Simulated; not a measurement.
# How long does CCSD(T) take for CHOS?

CHOS has 4 atoms, and is taken here with a charge of −1 and with spin multiplicity 1. A run at the CCSD(T)/def2-TZVPPD level (145 basis functions) finished in 10 s, on 2 threads of an Intel Xeon Platinum 8488C (Sapphire Rapids). Every run below took under a minute.

Neighbour distances: S–O 1.50 Å, C–S 1.54 Å, S–H 1.39 Å. Single points, computed with an electronic-structure code. Settings: def2-TZVPPD (145 functions). Each run used 2 threads of an Intel Xeon Platinum 8488C (Sapphire Rapids).

| Method | Energy (hartree) | Correlation energy (hartree) | HOMO–LUMO gap (eV) | Wall time | Notes |
| --- | --- | --- | --- | --- | --- |
| PBE-D4 | −511.77484 | – | – | 0.85 s |  |
| r²SCAN-D4 | −511.97364 | – | – | 1.5 s |  |
| B3LYP-D4 | −512.07662 | – | – | 1.2 s |  |
| PBE0-D4 | −511.78760 | – | 4.32 | 1.1 s |  |
| ωB97M-V | −511.99263 | – | – | 3.1 s |  |
| CCSD(T) | −511.36773 | −0.64977 | – | 10 s | 7 frozen orbitals |

At the same numerical settings on the same kind of machine, ωB97M-V took about 2.0 times as long as r²SCAN-D4, and CCSD(T) about 6.7 times.

The CCSD(T) run was launched with `dft run in.yaml --threads 2 --pin off --events-out ev --progress --plain --max-ram 4352MiB`.

Each time is the wall time of a single run on a shared host, where other jobs can slow it. The program was a development build of December 2026, and later builds may differ in speed. Unless noted, its times include a search for a lower state from other starts. The results hold for the settings shown, and need not be converged.
